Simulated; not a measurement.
The cost of calculations on B31SnAs32

The system is a supercell of composition B31SnAs32 with a charge of −1 per cell. A run at the HSE06 level (64 atoms, 1×1×1 shifted k mesh) finished in 18 s, on one NVIDIA GB200 GPU and 8 threads of an Arm Neoverse V2.

Cell: 64 atoms, edges of 9.536 Å, angles of 90°, 13.55 Å³ per atom. Single point with forces, populations and analysis of states, run with an electronic-structure code. Settings: plane waves to 420 eV with PAW; a 1×1×1 shifted k mesh; no spin polarisation; symmetry off. HSE06 took 18 s on one NVIDIA GB200 GPU and 8 threads of an Arm Neoverse V2. Result: largest force 0.197 eV/Å.

At one k point in this cell, the results of HSE06 may be off.

Starting cell: 64 atoms, edges of 9.536 Å, angles of 90°, 13.55 Å³ per atom. Its atoms' positions may differ from those above. Relaxation of the atoms, computed with an electronic-structure code. Further output: populations. Settings: plane waves to 420 eV with PAW; a 1×1×1 shifted k mesh; no spin polarisation; symmetry off. PBEsol took 5.2 s on one NVIDIA GB200 GPU and 8 threads of an Arm Neoverse V2. Result: gap 0.25 eV.

The HSE06 run was launched with:
    dft run in.yaml --threads 8 --pin off --max-ram 118750MiB --runs-dir r --events-out ev --progress --plain --backend cuda --devices 0, --max-vram 170GiB

Times are wall-clock times, each measured once on a host shared with other jobs, which makes it rough. Other jobs may have used the GPU too. The program was a development build of December 2026, and later builds may differ in speed. Gaps lie between the cell's highest filled and lowest empty level on the k mesh. Results belong to these settings; their convergence is not shown here.
